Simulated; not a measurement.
The cost of calculations on SnSi2H4Cl

SnSi2H4Cl (SMILES [SiH3][Si](Cl)=[SnH]) has 8 atoms, and is taken here as neutral and with spin multiplicity 2. A run at the r²SCAN-D4/def2-SVP level (100 basis functions) needed 5.4 s, on 2 threads of an Arm Neoverse V2. Every run below took under ten seconds.

Neighbour distances include: Sn–Si 2.54 Å, Si–Cl 2.06 Å, Si–Si 2.34 Å, Sn–H 1.79 Å. Single points, computed with an electronic-structure code. Settings: unrestricted. Each run used 2 threads of an Arm Neoverse V2.

Method     Basis                     Energy (hartree)  Wall time  Notes
r²SCAN-D4  def2-SVP (100 functions)  −1255.55822       5.4 s      no search from other starts; core potential
HF         STO-3G (58 functions)     −6991.40683       4.8 s

No ratio is drawn from the two times, since the runs differ in settings. ⟨S²⟩ of the unrestricted determinant reaches 0.94, against 0.75 for a pure spin state.

The r²SCAN-D4/def2-SVP run was launched with:
    dft run input.yaml --threads 2 --pin off --max-ram 4350MiB --events-out events.jsonl --progress --plain --runs-dir runs

Each time is the wall time of a single run on a host shared with other jobs, which makes it rough. The times of the program are those of a development build of December 2026. Unless noted, its times include a search for a lower state from other starts. Results belong to these settings; their convergence is not shown here.
